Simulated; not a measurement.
# How long does r²SCAN take for GaSi2HClF?

GaSi2HClF (SMILES [F][Ga-]1([Cl])[Si+]=[SiH]1) has 6 atoms, and is taken here as neutral and with spin multiplicity 1. A run at the r²SCAN-D4/def2-SVP level (105 basis functions) finished in 1.3 s, on 2 threads of an Intel Xeon 6975P-C (Granite Rapids). Every run below took under ten seconds.

Neighbour distances include: Ga–Cl 2.13 Å, Ga–Si 2.54 to 2.55 Å, Ga–F 1.87 Å, Si–Si 2.34 Å. Single points, computed with an electronic-structure code. Hardware for each run: 2 threads of an Intel Xeon 6975P-C (Granite Rapids).

| Method | Basis | Energy (hartree) | HOMO–LUMO gap (eV) | Wall time | Notes |
| --- | --- | --- | --- | --- | --- |
| r²SCAN-D4 | def2-SVP (105 functions) | −3063.72066 | 1.49 | 1.3 s | no search from other starts |
| HF | STO-3G (51 functions) | −3025.22481 | – | 0.52 s |  |

No ratio is drawn from the two times, since the runs differ in settings.

The r²SCAN-D4/def2-SVP run was launched with `dft run input.yaml --threads 2 --pin off --max-ram 4350MiB --events-out events.jsonl --progress --plain --runs-dir runs`.

Times are wall-clock times, each measured once on a shared host, where other jobs can slow it. The program was a development build of December 2026, and later builds may differ in speed. Unless noted, its times include a search for a lower state from other starts. The results hold for the settings shown, and need not be converged.
